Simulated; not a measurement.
# NaCd35S36 at 3 levels of theory: results, times and hardware

The system is a supercell of composition NaCd35S36 with a charge of +1 per cell. A run at the HSE06 level (72 atoms, 1×1×1 shifted k mesh) took 65 s, on one NVIDIA H100 GPU and 4 threads of an AMD EPYC 7R13 (Zen 3), building on an earlier run.

Cell: 72 atoms, edges of 12.492, 12.492 and 13.535 Å, angles of 90°, 90° and 120°, 25.40 Å³ per atom. Single points with forces, computed with an electronic-structure code. Settings: a 1×1×1 shifted k mesh; no spin polarisation. Each run used one NVIDIA H100 GPU and 4 threads of an AMD EPYC 7R13 (Zen 3).
- PBE (plane waves to 420 eV with PAW (an earlier set); started from an earlier run): 4.0 s; gap 0.03 eV, largest force 0.025 eV/Å
- r²SCAN (plane waves to 500 eV with PAW (an earlier set)): 4.6 s; gap 0.03 eV, largest force 0.060 eV/Å
- HSE06 (plane waves to 420 eV with PAW (an earlier set); started from an earlier run; also populations and analysis of states): 65 s; largest force 0.096 eV/Å

No ratio to PBE is drawn for r²SCAN or HSE06, since the runs differ in settings. At one k point in this cell, the results of HSE06 may be off.

Each time is the wall time of a single run on a host shared with other jobs, which makes it rough. Other jobs may have used the GPU too. The times of the program are those of a development build of December 2026. Gaps lie between the cell's highest filled and lowest empty level on the k mesh. The results hold for the settings shown, and need not be converged.
